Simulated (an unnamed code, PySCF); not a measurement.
The cost of calculations on C6H5N3

C6H5N3 (SMILES C=Cn1ccc(C#N)n1) has 14 atoms, and is taken here as neutral and with spin multiplicity 1.

Neighbour distances: N–N 1.32 Å, C–N 1.15 to 1.39 Å, C–C 1.32 to 1.42 Å, C–H 1.07 to 1.08 Å. Single points, computed with the unnamed code. Each run used 4 threads of an Intel Xeon Platinum 8259CL (Cascade Lake).

Method     Basis                     Energy (hartree)  Wall time  Notes
r²SCAN-D4  def2-SVP (151 functions)  −395.32211        1.9 s      no search from other starts
HF         STO-3G (50 functions)     −388.46401        0.30 s

No cost ratio is given, since the runs differ in settings.

Neighbour distances: N–N 1.32 Å, C–N 1.15 to 1.39 Å, C–C 1.32 to 1.42 Å, C–H 1.07 to 1.08 Å. NMR calculation with field gradients and fields on a grid, run with PySCF 2.14.0 (with in-house routines). Settings: pcSseg-1 (178 functions); density fitting; PBE0. Result: mean C shielding 60.9 ppm, mean H shielding 25.06 ppm, HOMO–LUMO gap 5.76 eV.

The r²SCAN-D4/def2-SVP run was launched with:
    dft run input.yaml --threads 4 --pin off --max-ram 7830MiB --events-out events.jsonl --progress --plain --runs-dir runs

Each time is the wall time of a single run on a host shared with other jobs, which makes it rough. The times of the unnamed code are those of a development build of December 2026. Unless noted, its times include a search for a lower state from other starts. Results belong to these settings; their convergence is not shown here.
